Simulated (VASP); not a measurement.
# Ti2Bi2O7: results and run times by method

The system is a periodic cell of composition Ti2Bi2O7. A relaxation of cell and atoms at the r²SCAN level (22 atoms, 6×6×6 k mesh) needed 91 min in VASP, with 4 MPI ranks on an Intel Xeon Platinum 8375C (Ice Lake).

Starting cell: 22 atoms, space group Fd-3m, edges of 7.363 Å, angles of 60°, 12.83 Å³ per atom. Relaxations of cell and atoms, run with VASP 6.6.1. Settings: plane waves to 600 eV with PAW (Bi_d, O, Ti_sv); a 6×6×6 k mesh; no spin polarisation.

| Method | Relaxed volume (Å³/atom) | Gap (eV) | Wall time | Hardware |
| --- | --- | --- | --- | --- |
| LDA | 12.10 | 2.60 | 29 min | 4 MPI ranks, AMD EPYC 7R13 (Zen 3) |
| PBEsol | 12.39 | 2.64 | 26 min | 4 MPI ranks, AMD EPYC 7R43 (Zen 3) |
| r²SCAN | 12.54 | 3.07 | 91 min | 4 MPI ranks, Intel Xeon Platinum 8375C (Ice Lake) |

No ratio to LDA is drawn for r²SCAN, since the runs differ in hardware. The cell relaxes to 12.54 Å³ per atom with r²SCAN, against 12.10 with LDA.

The r²SCAN run was launched with `mpirun -np 4 vasp_std > vasp.out`.

Times are wall-clock times, each measured once on a host shared with other jobs, which makes it rough. Gaps are read on the k mesh, which can miss the band edges. Results belong to these settings; their convergence is not shown here.
